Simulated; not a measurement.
# The cost of calculations on Be12Ti

The system is a crystal of composition Be12Ti. A relaxation of cell and atoms at the r²SCAN level (13 atoms, 12×12×6 k mesh) needed 2.2 min, on 1 thread of a virtual AMD Turin (Zen 5).

Starting cell: 13 atoms, space group P6/mmm, edges of 4.229, 4.229 and 7.329 Å, angles of 90°, 90° and 120°, 8.73 Å³ per atom. Relaxations of cell and atoms, run with an electronic-structure code. Settings: a 12×12×6 k mesh; no spin polarisation.
- PBE (plane waves to 420 eV with PAW): 75 s on 1 thread of an Arm Neoverse V1; relaxed volume 8.73 Å³/atom, no gap
- r²SCAN (plane waves to 500 eV with PAW): 2.2 min on 1 thread of a virtual AMD Turin (Zen 5); relaxed volume 8.73 Å³/atom, no gap

No cost ratio is given, since the runs differ in hardware and settings.

The r²SCAN run was launched with `dft run input.yaml --threads 1 --pin off --max-ram 3072MiB --backend cpu --events-out ev --progress --plain --runs-dir out`.

Each time is the wall time of a single run on a host shared with other jobs, which makes it rough. The times of the program are those of a development build of December 2026. The results hold for the settings shown, and need not be converged.
